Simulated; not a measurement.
What PBE and RPA@PBE cost for Be3

Be3 has 3 atoms, and is taken here with a charge of −1 and with spin multiplicity 2. A run at the RPA@PBE/def2-TZVPD level (66 basis functions) finished in 1.6 s, on 4 threads of an Arm Neoverse V2, building on an earlier run. Every run below took under ten seconds.

Neighbour distances: Be–Be 2.09 to 2.10 Å. Single points, run with an electronic-structure code. Settings: def2-TZVPD (66 functions); unrestricted; no search from other starts; started from an earlier run. Each one ran with 4 threads of an Arm Neoverse V2.

Method     Energy (hartree)  Correlation energy (hartree)  Wall time  Notes
PBE        −44.01528         –                             0.95 s
r²SCAN     −44.07785         –                             1.9 s
HF         −43.76895         –                             0.20 s
BHLYP      −44.06830         –                             0.95 s
CAM-B3LYP  −44.03325         –                             1.0 s
ωB97M-V    −44.05633         –                             3.8 s
MP2        −43.94378         −0.17483                      0.20 s     no frozen orbitals
RPA@PBE    −44.18862         −0.46499                      1.6 s      no frozen orbitals

No ratio to PBE is drawn for the higher levels, because of a start from an earlier run. The highest filled level lies above zero in at least one run, where the extra charge is then held only by the finite basis. ⟨S²⟩ of the unrestricted determinant reaches 2.26, against 0.75 for a pure spin state.

The RPA@PBE run was launched with:
    dft run in.yaml --threads 4 --pin off --events-out ev --progress --plain --max-ram 3916MiB

Times are wall-clock times, each measured once on a shared host, where other jobs can slow it. The times of the program are those of a development build of December 2026. The results hold for the settings shown, and need not be converged.
